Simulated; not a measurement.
# How long does CCSD(T) take for C5H8BFSi?

C5H8BFSi (SMILES C=C(C)C#CB[SiH2]F) has 16 atoms, and is taken here as neutral and with spin multiplicity 1. A run at the CCSD(T)/def2-SVP level (156 basis functions) took 49 s, on 4 threads of an Arm Neoverse V1.

Neighbour distances include: Si–F 1.64 Å, B–Si 2.01 Å, C–C 1.23 to 1.51 Å, B–C 1.49 Å. Single points, computed with an electronic-structure code. Each one ran with 4 threads of an Arm Neoverse V1.
- PBE0 (def2-SVPD, 231 functions; also forces): 6.9 s; energy −608.68966 hartree, HOMO–LUMO gap 4.47 eV, dipole 2.84 D
- MP2 (def2-TZVPP, 371 functions; 12 frozen orbitals): 13 s; energy −608.42334 hartree, correlation energy −1.25339 hartree
- CCSD(T) (def2-SVP, 156 functions; 12 frozen orbitals): 49 s; energy −607.81483 hartree, correlation energy −1.11961 hartree

No ratio to PBE0/def2-SVPD is drawn for MP2/def2-TZVPP or CCSD(T)/def2-SVP, since the runs differ in settings.

Another geometry was used too. Neighbour distances include: Si–F 1.63 Å, B–Si 1.96 Å, C–C 1.22 to 1.50 Å, B–C 1.48 Å. Single point, computed with an electronic-structure code. Settings: def2-SVP (156 functions); no search from other starts. r²SCAN-D4 took 2.3 s on 4 threads of an Arm Neoverse V1. Result: energy −608.94993 hartree.

The CCSD(T)/def2-SVP run was launched with `dft run input.yaml --threads 4 --pin off --max-ram 7830MiB --events-out events.jsonl --progress --plain --runs-dir runs`.

Times are wall-clock times, each measured once on a host shared with other jobs, which makes it rough. The program was a development build of December 2026, and later builds may differ in speed. Unless noted, its times include a search for a lower state from other starts. Results belong to these settings; their convergence is not shown here.
